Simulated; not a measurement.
# What r²SCAN and MP2 cost for AlSiHSO2

AlSiHSO2 has 6 atoms, and is taken here as neutral and with spin multiplicity 1. A run at the MP2/def2-TZVPP level (202 basis functions) needed 18 s, on 1 thread of an AMD EPYC (Zen 3). Every run below took under a minute.

Neighbour distances include: Si–S 1.95 Å, Al–Si 2.42 Å, Si–O 1.67 Å, Al–O 1.77 Å. Single points, computed with an electronic-structure code. Each run used 1 thread of an AMD EPYC (Zen 3).
- PBE0 (def2-TZVPD, 221 functions; also forces): 37 s; energy −1080.91694 hartree, HOMO–LUMO gap 5.38 eV, dipole 5.37 D
- MP2 (def2-TZVPP, 202 functions; 17 frozen orbitals): 18 s; energy −1079.79274 hartree, correlation energy −0.81033 hartree
- CCSD(T) (def2-SVP, 87 functions; 17 frozen orbitals): 12 s; energy −1079.11798 hartree, correlation energy −0.67144 hartree

No ratio to PBE0/def2-TZVPD is drawn for MP2/def2-TZVPP or CCSD(T)/def2-SVP, since the runs differ in settings.

Another geometry was used too. Neighbour distances include: Si–S 1.97 Å, Al–Si 2.42 Å, Si–O 1.67 Å, Al–O 1.75 Å. Single point, run with an electronic-structure code. Settings: def2-SVP (87 functions); no search from other starts. r²SCAN-D4 took 7.8 s on 1 thread of an AMD EPYC (Zen 3). Result: energy −1080.77752 hartree.

A busy host probably lengthened the run of r²SCAN-D4.

The MP2/def2-TZVPP run was launched with `dft run input.yaml --threads 1 --pin off --max-ram 2610MiB --events-out events.jsonl --progress --plain --runs-dir runs`.

Times are wall-clock times, each measured once on a host shared with other jobs, which makes it rough. The times of the program are those of a development build of December 2026. Unless noted, its times include a search for a lower state from other starts. Results belong to these settings; their convergence is not shown here.
